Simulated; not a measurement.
# Timings for Si2NH6OCl: revPBE, HSE06 and more

Si2NH6OCl has 11 atoms, and is taken here with a charge of +1 and with spin multiplicity 2. A run at the HSE06/pcseg-2 level (246 basis functions) finished in 20 s, on 4 threads of an Arm Neoverse V1. Every run below took under five minutes.

Neighbour distances include: Si–Cl 2.07 Å, Si–Si 2.34 Å, Si–O 1.64 Å, Si–N 1.70 Å. Single points, run with an electronic-structure code. Hardware for each run: 4 threads of an Arm Neoverse V1.
- revPBE-D3(BJ) (cc-pVDZ, 112 functions; unrestricted; scalar-relativistic): 4.6 s; energy −1174.72446 hartree
- HSE06 (pcseg-2, 246 functions; unrestricted; also forces): 20 s; energy −1172.08785 hartree
- r²SCANh (pcseg-2, 246 functions; restricted open-shell; also forces): 93 s; energy −1172.49272 hartree

No ratio to revPBE-D3(BJ)/cc-pVDZ is drawn for HSE06/pcseg-2 or r²SCANh/pcseg-2, since the runs differ in settings.

The HSE06/pcseg-2 run was launched with `dft run in.yaml --threads 4 --pin off --events-out ev --progress --plain --max-ram 10444MiB`.

Each time is the wall time of a single run on a host shared with other jobs, which makes it rough. The program was a development build of December 2026, and later builds may differ in speed. Unless noted, its times include a search for a lower state from other starts. Results belong to these settings; their convergence is not shown here.
